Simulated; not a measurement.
# BSiPF3 at 2 levels of theory: results, times and hardware

BSiPF3 (SMILES FP=B[Si](F)F) has 6 atoms, and is taken here as neutral and with spin multiplicity 2. A run at the r²SCAN-D4/def2-SVP level (92 basis functions) finished in 4.2 s, on 2 threads of an Arm Neoverse V2. Every run below took under ten seconds.

Neighbour distances: P–F 1.69 Å, Si–F 1.60 Å, B–P 1.75 Å, B–Si 1.83 Å. Single points, computed with an electronic-structure code. Settings: unrestricted. Hardware for each run: 2 threads of an Arm Neoverse V2.

| Method | Basis | Energy (hartree) | Wall time | Notes |
| --- | --- | --- | --- | --- |
| r²SCAN-D4 | def2-SVP (92 functions) | −954.60111 | 4.2 s | no search from other starts |
| HF | STO-3G (38 functions) | −940.90293 | 1.4 s |  |

No cost ratio is given, since the runs differ in settings. ⟨S²⟩ of the unrestricted determinant reaches 1.35, against 0.75 for a pure spin state.

The r²SCAN-D4/def2-SVP run was launched with `dft run input.yaml --threads 2 --pin off --max-ram 4350MiB --events-out events.jsonl --progress --plain --runs-dir runs`.

Each time is the wall time of a single run on a shared host, where other jobs can slow it. The times of the program are those of a development build of December 2026. Unless noted, its times include a search for a lower state from other starts. The results hold for the settings shown, and need not be converged.
